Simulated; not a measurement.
Timings for CNa: PBE, full CI and more

CNa has 2 atoms, and is taken here as neutral and with spin multiplicity 2. A run at the full CI/aug-cc-pVDZ level (50 basis functions) took 2.4 min, on 1 thread of an Arm Neoverse V1.

Neighbour distances: Na–C 2.28 Å. The geometry need not be a minimum. Single points, computed with an electronic-structure code.

Method          Basis                       Energy (hartree)  Correlation energy (hartree)  Dipole (D)  Wall time  Hardware                                              Notes
PBE             aug-cc-pVDZ (50 functions)  −200.00818        –                             –           18 s       1 thread, Arm Neoverse V1                             unrestricted
revPBE          aug-cc-pVDZ (50 functions)  −200.13184        –                             –           18 s       1 thread, Arm Neoverse V1                             unrestricted
r²SCAN          aug-cc-pVDZ (50 functions)  −200.12852        –                             7.32        45 s       1 thread, Arm Neoverse V1                             unrestricted; also forces
HF              aug-cc-pVDZ (50 functions)  −199.55127        –                             –           1.2 s      1 thread, Arm Neoverse V1                             unrestricted
B3LYP           aug-cc-pVDZ (50 functions)  −200.19415        –                             –           11 s       1 thread, Arm Neoverse V1                             unrestricted
BHLYP           aug-cc-pVDZ (50 functions)  −200.15319        –                             –           8.5 s      1 thread, Arm Neoverse V1                             unrestricted
ωB97M-V         aug-cc-pVDZ (50 functions)  −200.13884        –                             7.47        31 s       1 thread, Arm Neoverse V1                             unrestricted; also forces
B2PLYP          aug-cc-pVDZ (50 functions)  −200.01870        –                             –           12 s       1 thread, Arm Neoverse V1                             6 frozen orbitals; unrestricted
MP2             STO-3G (14 functions)       −197.02004        −0.06250                      –           0.09 s     1 thread, Arm Neoverse V1                             2 frozen orbitals; restricted open-shell; no search from other starts
RPA@PBE         aug-cc-pVDZ (50 functions)  −199.71686        −0.18109                      –           17 s       1 thread, Arm Neoverse V1                             6 frozen orbitals; unrestricted
SC-NEVPT2(3,3)  aug-cc-pVDZ (50 functions)  −199.60674        –                             –           1.7 s      1 thread, Intel Xeon Platinum 8581C (Emerald Rapids)  frozen core; restricted open-shell
CCSD(T)         aug-cc-pVDZ (50 functions)  −199.63506        −0.12645                      –           8.5 s      1 thread, Arm Neoverse V1                             6 frozen orbitals; restricted open-shell; also forces
CCSDT(Q)        aug-cc-pVDZ (50 functions)  −199.63770        −0.12909                      –           29 s       1 thread, Arm Neoverse V1                             6 frozen orbitals; restricted open-shell
full CI         aug-cc-pVDZ (50 functions)  −199.63787        –                             –           2.4 min    1 thread, Arm Neoverse V1                             6 frozen orbitals; restricted open-shell

No ratio to PBE/aug-cc-pVDZ is drawn for the higher levels, because of different hardware or settings or searches for a lower state. ⟨S²⟩ of the unrestricted determinant reaches 1.75, against 0.75 for a pure spin state. CCSDT(Q)/aug-cc-pVDZ lies 2.64 millihartree below CCSD(T)/aug-cc-pVDZ. The T1 diagnostic reaches 0.056, so coupled cluster is less dependable here than usual.

The full CI/aug-cc-pVDZ run was launched with:
    dft run in.yaml --threads 1 --pin off --events-out ev --progress --plain --max-ram 2393MiB

Times are wall-clock times, each measured once on a shared host, where other jobs can slow it. The program was a development build of December 2026, and later builds may differ in speed. Unless noted, its times include a search for a lower state from other starts. Results belong to these settings; their convergence is not shown here.
